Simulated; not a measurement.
How long does CCSD(T) take for SbN2H3?

SbN2H3 (SMILES N#N.[SbH3]) has 6 atoms, and is taken here as neutral and with spin multiplicity 1. A run at the CCSD(T)/def2-TZVPPD level (181 basis functions) took 70 s, on 2 threads of an Arm Neoverse V1.

Neighbour distances: N–N 1.09 Å, Sb–H 1.71 Å. No bond of normal length joins N2 and SbH3, which come within 3.39 Å. Single points, computed with an electronic-structure code. Settings: core potential. Each run used 2 threads of an Arm Neoverse V1.

Method     Basis                        Energy (hartree)  Correlation energy (hartree)  HOMO–LUMO gap (eV)  Wall time  Notes
BLYP-D4    def2-TZVPPD (181 functions)  −351.54025        –                             –                   1.8 s
PBE-D4     def2-TZVPPD (181 functions)  −351.47153        –                             –                   1.6 s
B97M-V     def2-TZVPPD (181 functions)  −351.58674        –                             –                   7.5 s
r²SCAN-D4  def2-TZVPPD (181 functions)  −351.63367        –                             –                   3.3 s
B3LYP-D4   def2-TZVPPD (181 functions)  −351.69668        –                             –                   2.4 s
PBE0-D4    def2-TZVPPD (181 functions)  −351.48015        –                             6.86                2.2 s
ωB97M-V    def2-TZVPPD (181 functions)  −351.52879        –                             –                   8.5 s
B2PLYP     def2-TZVPPD (181 functions)  −351.31885        –                             –                   4.3 s      6 frozen orbitals
MP2        def2-QZVPPD (313 functions)  −350.98221        −1.00598                      –                   10 s       6 frozen orbitals
CCSD(T)    def2-TZVPPD (181 functions)  −350.75134        −0.78128                      –                   70 s       6 frozen orbitals

With matching settings and hardware, ωB97M-V/def2-TZVPPD took about 5.2 times as long as PBE-D4/def2-TZVPPD, B2PLYP/def2-TZVPPD about 2.6 times and CCSD(T)/def2-TZVPPD about 42 times. No ratio to PBE-D4/def2-TZVPPD is drawn for MP2/def2-QZVPPD, since the runs differ in settings.

The CCSD(T)/def2-TZVPPD run was launched with:
    dft run in.yaml --threads 2 --pin off --events-out ev --progress --plain --max-ram 5222MiB

Times are wall-clock times, each measured once on a shared host, where other jobs can slow it. The times of the program are those of a development build of December 2026. Unless noted, its times include a search for a lower state from other starts. The results hold for the settings shown, and need not be converged.
